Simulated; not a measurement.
# What PBE and PBE0 cost for CH8AlSbSi

CH8AlSbSi (SMILES C[SiH]([AlH2])[SbH2]) has 12 atoms, and is taken here as neutral and with spin multiplicity 1. A geometry optimisation at the PBE0-D4/def2-TZVP level (203 basis functions) finished in 2.9 min, on 4 threads of a virtual AMD Turin. Every run below took under five minutes.

Neighbour distances at the start include: Si–Sb 2.63 Å, Al–Si 2.45 Å, Si–C 1.90 Å, Sb–H 1.74 Å. Geometry optimisation, run with an electronic-structure code. Settings: def2-TZVP (203 functions); core potential. PBE0-D4 took 2.9 min on 4 threads of a virtual AMD Turin. Result: energy −814.84198 hartree, dipole 2.05 D.

Neighbour distances at the start include: Si–Sb 2.53 Å, Al–Si 2.34 Å, Si–C 1.81 Å, Sb–H 1.74 to 1.82 Å. Geometry optimisation, run with an electronic-structure code. Settings: def2-SVP (116 functions); core potential. PBE-D4 took 93 s on 2 threads of an Arm Neoverse V1. Result: energy −814.52530 hartree, dipole 2.03 D.

Each time is the wall time of a single run on a shared host, where other jobs can slow it. The times of the program are those of a development build of December 2026. Unless noted, its times include a search for a lower state from other starts. Results belong to these settings; their convergence is not shown here.
